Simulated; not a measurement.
# What PBE-QIDH and PBE0 cost for BSi3NH9Cl

BSi3NH9Cl (SMILES BN([SiH2][SiH3])[SiH2]Cl) has 15 atoms, and is taken here as neutral and with spin multiplicity 3, which need not be its ground state. A run at the PBE0/def2-SVPD level (211 basis functions) finished in 45 s, on 2 threads of an Arm Neoverse V2. Every run below took under a minute.

Neighbour distances include: Si–Cl 2.07 Å, Si–Si 2.34 Å, Si–N 1.75 to 1.79 Å, B–N 1.42 Å. Single point, run with an electronic-structure code. Settings: def2-SVPD (211 functions); unrestricted. PBE0 took 45 s on 2 threads of an Arm Neoverse V2. Result: energy −1412.50855 hartree.

Another geometry was used too. Neighbour distances include: Si–Cl 2.05 Å, Si–Si 2.35 Å, Si–N 1.74 to 1.77 Å, B–N 1.41 Å. Single point, computed with an electronic-structure code. Settings: STO-3G (55 functions); unrestricted. PBE-QIDH (22 frozen orbitals) took 1.4 s on 4 threads of an AMD EPYC 9R45 (Zen 5). Result: energy −1396.40580 hartree.

The PBE0/def2-SVPD run was launched with `dft run input.yaml --threads 2 --pin off --max-ram 6090MiB --events-out events.jsonl --progress --plain --runs-dir runs`.

Each time is the wall time of a single run on a host shared with other jobs, which makes it rough. The times of the program are those of a development build of December 2026. Unless noted, its times include a search for a lower state from other starts. The results hold for the settings shown, and need not be converged.
